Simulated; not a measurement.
# How long does r²SCAN take for NaGa11HO18?

The system is a supercell of composition NaGa11HO18. A run at the r²SCAN level (31 atoms, 1×1×1 shifted k mesh) finished in 2.8 s, on one NVIDIA H100 GPU and 2 threads of an AMD EPYC 7R13 (Zen 3). Every run below took under ten seconds.

Cell: 31 atoms, edges of 9.250, 5.877 and 6.416 Å, angles of 103.3°, 103.9° and 90°, 10.61 Å³ per atom. Single points with forces, run with an electronic-structure code. Settings: a 1×1×1 shifted k mesh; spin-polarised; total moment held. Each one ran with one NVIDIA H100 GPU and 2 threads of an AMD EPYC 7R13 (Zen 3).
- LDA (plane waves to 420 eV with PAW (an earlier set)): 5.2 s; gap 0.07 eV, largest force 0.497 eV/Å, net moment 1.00 μB
- PBE (plane waves to 550 eV with PAW (an earlier set)): 2.8 s; gap 0.07 eV, largest force 0.009 eV/Å, net moment 1.00 μB
- r²SCAN (plane waves to 500 eV with PAW (an earlier set)): 2.8 s; gap 0.07 eV, largest force 0.367 eV/Å, net moment 1.00 μB

No ratio to PBE is drawn for r²SCAN, since the runs differ in settings.

Each time is the wall time of a single run on a host shared with other jobs, which makes it rough. Other jobs may have used the GPU too. The times of the program are those of a development build of December 2026. With spin, its times can include a search for a lower state. Gaps lie between the cell's highest filled and lowest empty level on the k mesh. The 1×1×1 mesh is coarse, and a denser one would cost more. The results hold for the settings shown, and need not be converged.
